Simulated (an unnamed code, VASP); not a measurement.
# RbPt at 2 levels of theory: results, times and hardware

The system is a crystal of composition RbPt. A relaxation of cell and atoms at the r²SCAN level (2 atoms, 10×10×10 k mesh) needed 43 s in the unnamed code, on 1 thread of an Arm Neoverse V2.

Starting cell: 2 atoms, space group Pm-3m, edges of 4.098 Å, angles of 90°, 34.41 Å³ per atom. Relaxation of cell and atoms, computed with the unnamed code. Settings: plane waves to 500 eV with PAW; a 10×10×10 k mesh; no spin polarisation. r²SCAN took 43 s on 1 thread of an Arm Neoverse V2. Result: relaxed volume 28.22 Å³/atom, no gap.

Starting cell: 2 atoms, space group Pm-3m, edges of 3.748 Å, angles of 90°, 26.33 Å³ per atom. Relaxation of cell and atoms, run with VASP 6.6.1. Settings: plane waves to 500 eV with PAW (Pt, Rb_sv); a 9×9×9 k mesh; no spin polarisation; PBEsol with 1 MPI rank on an AMD EPYC 9R14 (Zen 4). Result: relaxed volume 26.46 Å³/atom, no gap.

The r²SCAN run was launched with `dft run input.yaml --threads 1 --pin off --max-ram 2560MiB --backend cpu --events-out ev --progress --plain --runs-dir out`.

Times are wall-clock times, each measured once on a shared host, where other jobs can slow it. The unnamed code was a development build of December 2026, and later builds may differ in speed. The results hold for the settings shown, and need not be converged.
